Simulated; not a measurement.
The cost of calculations on C10H11FOTi

C10H11FOTi (SMILES [OH][Ti]12345678([F])([CH]9[CH]1[CH]2[CH]3[CH]94)[CH]1[CH]5[CH]6[CH]7[CH]18) has 24 atoms, and is taken here as neutral and with spin multiplicity 1. A run at the CCSD(T)/def2-TZVPP level (590 basis functions) needed 1.7 min, on one NVIDIA H100 GPU and 11 threads of an AMD EPYC 7R13 (Zen 3). Every run below took under five minutes.

Neighbour distances include: Ti–F 1.83 Å, Ti–O 1.87 Å, Ti–C 2.38 to 2.42 Å, C–C 1.40 to 1.42 Å. Single points, run with an electronic-structure code. Each run used one NVIDIA H100 GPU and 11 threads of an AMD EPYC 7R13 (Zen 3).

Method        Basis                        Energy (hartree)  Correlation energy (hartree)  HOMO–LUMO gap (eV)  Dipole (D)  Wall time  Notes
BLYP-D4       def2-TZVPP (590 functions)   −1412.47849       –                             3.18                –           2.3 s
revPBE-D4     def2-TZVPP (590 functions)   −1412.41100       –                             3.27                –           2.2 s
B97M-V        def2-TZVPP (590 functions)   −1412.36290       –                             3.57                –           3.2 s
r²SCAN-D4     def2-TZVPP (590 functions)   −1412.28846       –                             3.51                2.40        2.8 s      also forces
CAM-B3LYP-D4  def2-TZVPP (590 functions)   −1412.36135       –                             7.58                –           2.7 s
HSE06-D4      def2-TZVPP (590 functions)   −1411.73207       –                             4.52                –           2.9 s
PBE0-D4       def2-TZVPP (590 functions)   −1411.77187       –                             5.29                –           2.4 s
PBE-QIDH      def2-TZVPP (590 functions)   −1411.56638       –                             –                   –           3.7 s      17 frozen orbitals
MP2           def2-QZVPP (1107 functions)  −1410.92454       −2.78892                      –                   –           7.5 s      17 frozen orbitals
RPA@PBE       def2-TZVPP (590 functions)   −1411.92310       −4.00244                      –                   –           5.5 s      17 frozen orbitals
CCSD(T)       def2-TZVPP (590 functions)   −1410.84595       −2.74816                      –                   –           1.7 min    17 frozen orbitals

No ratio to BLYP-D4/def2-TZVPP is drawn for the higher levels, because of different settings or a GPU on a shared host.

The CCSD(T)/def2-TZVPP run was launched with:
    dft run in.yaml --threads 11 --pin off --events-out ev --progress --plain --max-ram 110592MiB --backend cuda --devices 0, --max-vram 75GiB

Each time is the wall time of a single run on a shared host, where other jobs can slow it. The program was a development build of December 2026, and later builds may differ in speed. Unless noted, its times include a search for a lower state from other starts. Results belong to these settings; their convergence is not shown here.
